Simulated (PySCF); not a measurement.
# C2H7B3O4 at 2 levels of theory: results, times and hardware

C2H7B3O4 (SMILES COCB1OBOBO1) has 16 atoms, and is taken here as neutral and with spin multiplicity 1. An NMR calculation at the PBE0/pcSseg-1 level (188 basis functions) needed 24 s in PySCF, on 1 thread of an Arm Neoverse V1. Every run below took under a minute.

Neighbour distances include: C–O 1.39 to 1.40 Å, B–O 1.37 to 1.38 Å, B–C 1.57 Å, C–H 1.10 to 1.11 Å. NMR calculations, run with PySCF 2.14.0 (with in-house routines). Settings: pcSseg-1 (188 functions); density fitting. Each one ran with 1 thread of an Arm Neoverse V1.

| Method | Mean C shielding (ppm) | Mean H shielding (ppm) | HOMO–LUMO gap (eV) | Wall time | Notes |
| --- | --- | --- | --- | --- | --- |
| PBE0 | 124.4 | 27.49 | 6.75 | 24 s | continuum solvent, chloroform |
| ωB97X-D | 124.5 | 27.72 | 10.51 | 29 s |  |

No ratio is drawn from the two times, since the runs differ in settings.

Each time is the wall time of a single run on a host shared with other jobs, which makes it rough. Results belong to these settings; their convergence is not shown here.
